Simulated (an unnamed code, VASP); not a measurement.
What PBE and G₀W₀@PBE cost for PbO

The system is a crystal of composition PbO. A run at the G₀W₀@PBE level (4 atoms, 4×4×4 k mesh) needed 17 s in the unnamed code, on one NVIDIA H100 GPU and 2 threads of an AMD EPYC 7R13 (Zen 3).

Cell: 4 atoms, space group P4/nmm, edges of 3.990, 3.990 and 5.010 Å, angles of 90°, 19.94 Å³ per atom. Single points, computed with the unnamed code. Settings: no spin polarisation.

Method    Basis        k mesh  Gap (eV)  Pressure (GPa)  Largest force (eV/Å)  Wall time  Hardware                                                 Notes
PBE       PAW, 420 eV  4×4×3   1.15      3.0             0.013                 1.9 s      2 threads, Arm Neoverse N1                               also forces, stress and fields on a grid
r²SCAN    PAW, 500 eV  4×4×3   1.46      −0.3            0.396                 4.5 s      2 threads, AMD EPYC 7R43 (Zen 3)                         also forces, stress and fields on a grid
HF        PAW, 420 eV  4×4×3   6.96      −0.9            1.334                 13 min     2 threads, Intel Xeon at 2.5 GHz (Skylake/Cascade Lake)  also forces, stress and bands on a path
HSE06     PAW, 420 eV  4×4×3   1.81      −0.9            0.647                 7.6 min    2 threads, Intel Xeon at 2.5 GHz (Skylake/Cascade Lake)  also forces, stress, bands on a path and fields on a grid
PBE0      PAW, 420 eV  4×4×3   2.46      −0.9            0.651                 8.9 min    2 threads, Intel Xeon at 2.5 GHz (Skylake/Cascade Lake)  also forces, stress and bands on a path
PBE0      PAW, 420 eV  8×8×6   2.46      –               –                     30 s       8 threads, Arm Neoverse N1                               also fields on a grid
PBEsol0   PAW, 420 eV  4×4×3   2.41      −3.7            0.880                 7.6 min    2 threads, Intel Xeon at 2.5 GHz (Skylake/Cascade Lake)  also forces, stress and bands on a path
G₀W₀@PBE  PAW, 420 eV  4×4×4   1.73      –               –                     17 s       1 × NVIDIA H100 + 2 threads, AMD EPYC 7R13 (Zen 3)       590 empty bands; screening to 220 eV; contour deformation

No ratio to PBE is drawn for the higher levels, since the runs differ in hardware and settings. From PBE to HSE06 the gap goes from 1.15 to 1.81 eV. The 1.73 eV of G₀W₀@PBE is a quasiparticle gap; its starting point has 1.15 eV.

The starting cell is the same as above. Relaxations of cell and atoms, run with the unnamed code. Settings: no spin polarisation.

Method  Basis        k mesh  Relaxed volume (Å³/atom)  Gap (eV)  Wall time  Hardware
PBE-D4  PAW, 420 eV  7×7×6   20.18                     1.50      39 s       2 threads, Intel Xeon at 2.5 GHz (Skylake/Cascade Lake)
r²SCAN  PAW, 500 eV  7×7×6   21.16                     2.06      86 s       2 threads, Arm Neoverse N1
HSE06   PAW, 420 eV  4×4×4   22.25                     2.58      2.9 min    1 × NVIDIA H100 + 2 threads, AMD EPYC 7R13 (Zen 3)

No ratio to PBE-D4 is drawn for r²SCAN or HSE06, since the runs differ in hardware and settings.

The cell is the same as at the start above. Single points, run with VASP 6.6.1. Settings: no spin polarisation.

Method    Basis                        k mesh  Gap (eV)  Pressure (GPa)  Largest force (eV/Å)  Hardware                                             Notes
LDA       PAW (O, Pb_d), 520 eV        8×8×6   1.09      −3.4            0.536                 4 MPI ranks, Intel Xeon Platinum 8375C (Ice Lake)    also forces and stress
r²SCAN    PAW (O, Pb_d), 520 eV        8×8×6   1.46      0.2             0.289                 4 MPI ranks, Intel Xeon Platinum 8375C (Ice Lake)    also forces and stress
HF        PAW (O, Pb_d), 520 eV        4×4×3   7.08      −0.8            1.186                 1 MPI rank, AMD EPYC 7R43 (Zen 3)                    also forces and stress
HSE06     PAW (O, Pb_d), 520 eV        4×4×3   1.81      −0.7            0.588                 1 × NVIDIA H100 + 1 MPI rank, AMD EPYC 7R13 (Zen 3)  also forces, stress and fields on a grid
HSE06     PAW (O, Pb_d), 520 eV        6×6×4   1.83      −0.7            0.590                 4 MPI ranks, Intel Xeon Platinum 8375C (Ice Lake)    PRECFOCK = Fast; also forces and stress
G₀W₀@PBE  PAW (O_GW, Pb_d_GW), 500 eV  4×4×4   1.71      –               –                     4 MPI ranks, AMD EPYC 9R45 (Zen 5)                   1044 bands; screening to 200 eV; PRECFOCK = Fast

The gap is 0.37 eV wider with r²SCAN than with LDA. The 1.71 eV of G₀W₀@PBE is a quasiparticle gap; its starting point has 1.16 eV.

Each step of the G₀W₀@PBE (VASP) run was launched with:
    mpirun -np 4 vasp_std > vasp.out

Each time is the wall time of a single run on a host shared with other jobs, which makes it rough. Other jobs may have used the GPU too. The unnamed code was a development build of December 2026, and later builds may differ in speed. Gaps are read on the k mesh, which can miss the band edges. Results belong to these settings; their convergence is not shown here.
